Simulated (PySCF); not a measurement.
# C6H5F: results and run times by method

C6H5F (SMILES CC#CC1(F)C=C1) has 12 atoms, and is taken here as neutral and with spin multiplicity 1. An NMR calculation at the PBE0/pcSseg-1 level (144 basis functions) finished in 17 s in PySCF, on 1 thread of an Arm Neoverse N1.

Neighbour distances: C–F 1.38 Å, C–C 1.21 to 1.47 Å, C–H 1.09 to 1.10 Å. NMR calculations, computed with PySCF 2.14.0 (with in-house routines). Settings: pcSseg-1 (144 functions); density fitting. Each run used 1 thread of an Arm Neoverse N1.

| Method | Mean C shielding (ppm) | Mean H shielding (ppm) | HOMO–LUMO gap (eV) | Wall time |
| --- | --- | --- | --- | --- |
| BLYP | 93.2 | 27.17 | 4.41 | 24 s |
| KT3 | 105.8 | 27.11 | 4.55 | 25 s |
| B97-2 | 103.1 | 27.17 | 6.39 | 17 s |
| PBE0 | 101.8 | 27.04 | 6.69 | 17 s |
| ωB97X-D | 101.6 | 27.20 | 10.38 | 22 s |

With matching settings and hardware, PBE0 took about 0.71 times as long as BLYP. A ratio under one can come from fewer iterations or a quieter host.

Times are wall-clock times, each measured once on a shared host, where other jobs can slow it. The results hold for the settings shown, and need not be converged.
